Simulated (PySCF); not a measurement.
# What PBE and PBE0 cost for C6H11B

C6H11B (SMILES BC1(C2CC2)CC1) has 18 atoms, and is taken here as neutral and with spin multiplicity 1. An NMR calculation at the PBE0/pcSseg-1 level (174 basis functions) finished in 52 s in PySCF, on 1 thread of an Arm Neoverse N1. Every run below took under a minute.

Neighbour distances: C–C 1.48 to 1.53 Å, B–C 1.54 Å, C–H 1.08 to 1.09 Å, B–H 1.17 Å. NMR calculation with field gradients and fields on a grid, computed with PySCF 2.14.0 (with in-house routines). Settings: pcSseg-1 (174 functions); density fitting. PBE0 took 52 s on 1 thread of an Arm Neoverse N1. Result: mean C shielding 167.7 ppm, mean H shielding 29.86 ppm, HOMO–LUMO gap 6.22 eV.

Neighbour distances: C–C 1.48 to 1.53 Å, B–C 1.54 Å, C–H 1.08 to 1.09 Å, B–H 1.17 Å. NMR calculation, run with PySCF 2.14.0 (with in-house routines). Settings: pcSseg-1 (174 functions); density fitting. PBE took 48 s on 1 thread of an Arm Neoverse N1. Result: mean C shielding 160.6 ppm, mean H shielding 29.69 ppm, HOMO–LUMO gap 4.08 eV.

Each time is the wall time of a single run on a host shared with other jobs, which makes it rough. The results hold for the settings shown, and need not be converged.
